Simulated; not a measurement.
# Timings for C3H12O7Si2: PBE, CCSD(T) and more

C3H12O7Si2 has 24 atoms, and is taken here as neutral and with spin multiplicity 1. A run at the CCSD(T)/def2-TZVP level (436 basis functions) needed 56 s, on one NVIDIA H100 GPU and 4 threads of an AMD EPYC 7R13 (Zen 3). Every run below took under a minute.

Neighbour distances: Si–O 1.63 to 1.67 Å, C–O 1.40 to 1.41 Å, O–H 0.96 to 0.97 Å, C–H 1.10 Å. Single points, computed with an electronic-structure code. Hardware for each run: one NVIDIA H100 GPU and 4 threads of an AMD EPYC 7R13 (Zen 3).

| Method | Basis | Energy (hartree) | Dipole (D) | Wall time | Notes |
| --- | --- | --- | --- | --- | --- |
| LDA | def2-TZVPP | −1220.62825 | 2.26 | 8.9 s | also forces |
| PBE-D4 | def2-TZVPP | −1226.79828 | 2.17 | 7.8 s | also forces |
| B97M-V | def2-TZVPP | −1227.50277 | 2.17 | 11 s | also forces |
| r²SCAN-D4 | def2-TZVPP | −1227.44058 | 2.23 | 8.8 s | also forces |
| B3LYP-D4 | def2-TZVPP | −1227.88974 | 2.27 | 8.2 s | also forces |
| PBE0-D4 | def2-TZVPP | −1226.87264 | 2.26 | 8.4 s | also forces |
| ωB97M-V | def2-TZVPP | −1227.56949 | 2.27 | 12 s | also forces |
| PBE-QIDH | def2-TZVPP | −1226.61326 | – | 9.6 s |  |
| MP2 | def2-TZVPP | −1225.63768 | – | 8.0 s |  |
| CCSD(T) | def2-TZVP (436 functions) | −1225.73755 | – | 56 s |  |

No ratio to PBE-D4/def2-TZVPP is drawn for the higher levels, because of different settings or a GPU on a shared host.

Times are wall-clock times, each measured once on a host shared with other jobs, which makes it rough. Other jobs may have used the GPU too. The program was a development build of December 2026, and later builds may differ in speed. Unless noted, its times include a search for a lower state from other starts. The results hold for the settings shown, and need not be converged.
